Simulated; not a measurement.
C4H7B: results and run times by method

C4H7B has 12 atoms, and is taken here with a charge of +1 and with spin multiplicity 2. A run at the r²SCAN-D3(BJ)-ATM/6-31++G** level (132 basis functions) finished in 9.0 s, on 4 threads of an Arm Neoverse V1.

Neighbour distances: C–C 1.21 to 1.52 Å, B–C 1.51 to 1.56 Å, C–H 1.07 to 1.11 Å, B–H 1.20 Å. Single points, computed with an electronic-structure code. Each one ran with 4 threads of an Arm Neoverse V1.

Method             Basis                        Energy (hartree)  Wall time  Notes
RPBE-D3(BJ)        def2-mTZVPP (130 functions)  −181.18085        9.5 s      restricted open-shell
r²SCAN-D3(BJ)-ATM  6-31++G** (132 functions)    −180.95428        9.0 s      unrestricted; also forces

No cost ratio is given, since the runs differ in settings.

The r²SCAN-D3(BJ)-ATM/6-31++G** run was launched with:
    dft run in.yaml --threads 4 --pin off --events-out ev --progress --plain --max-ram 10444MiB

Each time is the wall time of a single run on a host shared with other jobs, which makes it rough. The times of the program are those of a development build of December 2026. Unless noted, its times include a search for a lower state from other starts. The results hold for the settings shown, and need not be converged.
